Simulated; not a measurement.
# MgSiH2O at 6 levels of theory: results, times and hardware

MgSiH2O has 5 atoms, and is taken here as neutral and with spin multiplicity 1. A run at the CCSD(T)/def2-TZVPP level (133 basis functions) finished in 8.0 s, on 2 threads of an Intel Xeon Platinum 8488C (Sapphire Rapids). Every run below took under ten seconds.

Neighbour distances: Si–O 1.62 Å, Mg–O 1.81 Å, Si–H 1.56 Å, Mg–H 1.69 Å. Single points, run with an electronic-structure code. Settings: def2-TZVPP (133 functions). Each one ran with 2 threads of an Intel Xeon Platinum 8488C (Sapphire Rapids).
- PBE-D4: 0.80 s; energy −565.70271 hartree
- r²SCAN-D4: 1.4 s; energy −565.96298 hartree
- B3LYP-D4: 1.1 s; energy −566.11108 hartree
- PBE0-D4: 0.95 s; energy −565.74512 hartree, HOMO–LUMO gap 4.08 eV
- ωB97M-V: 3.4 s; energy −566.00702 hartree
- CCSD(T) (7 frozen orbitals): 8.0 s; energy −565.22509 hartree, correlation energy −0.58655 hartree

With matching settings and hardware, ωB97M-V took about 2.5 times as long as r²SCAN-D4, and CCSD(T) about 5.9 times. No ratio to r²SCAN-D4 is drawn for PBE0-D4, because of a very short run.

The CCSD(T) run was launched with `dft run in.yaml --threads 2 --pin off --events-out ev --progress --plain --max-ram 4352MiB`.

Times are wall-clock times, each measured once on a host shared with other jobs, which makes it rough. The times of the program are those of a development build of December 2026. Unless noted, its times include a search for a lower state from other starts. The results hold for the settings shown, and need not be converged.
